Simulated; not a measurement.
Timings for C3Ge5: PBE, PBE0 and more

C3Ge5 has 8 atoms, and is taken here as neutral and with spin multiplicity 3, which need not be its ground state. A run at the PBE0-D4/def2-SVP level (202 basis functions) finished in 26 s, on 4 threads of an Arm Neoverse V1. Every run below took under a minute.

Neighbour distances: Ge–Ge 2.51 to 2.67 Å, Ge–C 1.83 to 2.30 Å, C–C 1.36 to 1.40 Å. Single points, computed with an electronic-structure code. Settings: def2-SVP (202 functions); unrestricted; no search from other starts. Hardware for each run: 4 threads of an Arm Neoverse V1.

Method     Energy (hartree)  Wall time  Notes
PBE-D4     −10496.17600      11 s       started from an earlier run
r²SCAN-D4  −10497.75470      26 s       started from an earlier run
PBE0-D4    −10496.40919      26 s

No ratio to PBE-D4 is drawn for r²SCAN-D4 or PBE0-D4, because of different settings or a start from an earlier run.

The PBE0-D4 run was launched with:
    dft run in.yaml --threads 4 --pin off --events-out ev --progress --plain --max-ram 4787MiB

Each time is the wall time of a single run on a shared host, where other jobs can slow it. The program was a development build of December 2026, and later builds may differ in speed. Results belong to these settings; their convergence is not shown here.
